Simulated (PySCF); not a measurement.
# The cost of calculations on GeSi2PNH8O4

GeSi2PNH8O4 has 17 atoms, and is taken here as neutral and with spin multiplicity 1. An NMR calculation at the PBE0/pcSseg-1 level (238 basis functions) finished in 1.7 min in PySCF, on 1 thread of an Intel Xeon at 2.7 GHz. Every run below took under five minutes.

Neighbour distances include: Ge–P 2.61 Å, Ge–O 2.12 to 2.15 Å, Ge–N 1.88 Å, P–O 1.51 to 1.59 Å. NMR calculations, run with PySCF 2.14.0 (with in-house routines). Settings: pcSseg-1 (238 functions); density fitting. Hardware for each run: 1 thread of an Intel Xeon at 2.7 GHz.

| Method | Mean H shielding (ppm) | HOMO–LUMO gap (eV) | Wall time | Notes |
| --- | --- | --- | --- | --- |
| KT2 | 27.04 | 3.92 | 82 s |  |
| PBE0 | 27.20 | 6.03 | 1.7 min | also field gradients |

No ratio is drawn from the two times, since the runs differ in settings.

Each time is the wall time of a single run on a shared host, where other jobs can slow it. Results belong to these settings; their convergence is not shown here.
